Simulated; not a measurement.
# C2H7AlGaN at 11 levels of theory: results, times and hardware

C2H7AlGaN (SMILES [NH2][AlH][CH]1[CH2][GaH]1) has 12 atoms, and is taken here as neutral and with spin multiplicity 1. A run at the CCSD(T)/def2-TZVPP level (281 basis functions) needed 4.5 min, on 4 threads of an Arm Neoverse V2.

Neighbour distances include: Ga–C 1.92 to 1.98 Å, Al–N 1.77 Å, Al–C 1.91 Å, C–C 1.56 Å. Single points, run with an electronic-structure code. Each one ran with 4 threads of an Arm Neoverse V2.

| Method | Basis | Energy (hartree) | Correlation energy (hartree) | HOMO–LUMO gap (eV) | Dipole (D) | Wall time | Notes |
| --- | --- | --- | --- | --- | --- | --- | --- |
| LDA | def2-TZVPP (281 functions) | −2297.20526 | – | 2.06 | – | 1.7 s |  |
| BLYP-D4 | def2-TZVPP (281 functions) | −2302.51852 | – | 2.08 | – | 2.7 s |  |
| B97M-V | def2-TZVPP (281 functions) | −2302.06198 | – | 2.37 | – | 10 s |  |
| r²SCAN-D4 | def2-TZVPP (281 functions) | −2302.37663 | – | 2.58 | 1.45 | 6.0 s | also forces |
| HSE06-D4 | def2-TZVPP (281 functions) | −2301.95245 | – | 3.15 | – | 4.6 s |  |
| PBE0-D4 | def2-TZVPP (281 functions) | −2301.96737 | – | 3.91 | – | 4.2 s |  |
| ωB97X-V | def2-TZVPP (281 functions) | −2302.23200 | – | 7.95 | – | 11 s |  |
| B2PLYP | def2-TZVPP (281 functions) | −2301.88920 | – | – | – | 8.0 s | 17 frozen orbitals |
| MP2 | def2-QZVPP (540 functions) | −2300.65929 | −1.15827 | – | – | 30 s | 17 frozen orbitals |
| RPA@PBE | def2-TZVPP (281 functions) | −2300.79090 | −1.41453 | – | – | 7.5 s | 17 frozen orbitals |
| CCSD(T) | def2-TZVPP (281 functions) | −2300.38439 | −0.93712 | – | – | 4.5 min | 17 frozen orbitals |

With matching settings and hardware, B2PLYP/def2-TZVPP took about 4.7 times as long as LDA/def2-TZVPP, RPA@PBE/def2-TZVPP about 4.4 times and CCSD(T)/def2-TZVPP about 160 times. No ratio to LDA/def2-TZVPP is drawn for r²SCAN-D4/def2-TZVPP or MP2/def2-QZVPP, since the runs differ in settings.

The CCSD(T)/def2-TZVPP run was launched with `dft run in.yaml --threads 4 --pin off --events-out ev --progress --plain --max-ram 10444MiB`.

Times are wall-clock times, each measured once on a shared host, where other jobs can slow it. The times of the program are those of a development build of December 2026. Unless noted, its times include a search for a lower state from other starts. Results belong to these settings; their convergence is not shown here.
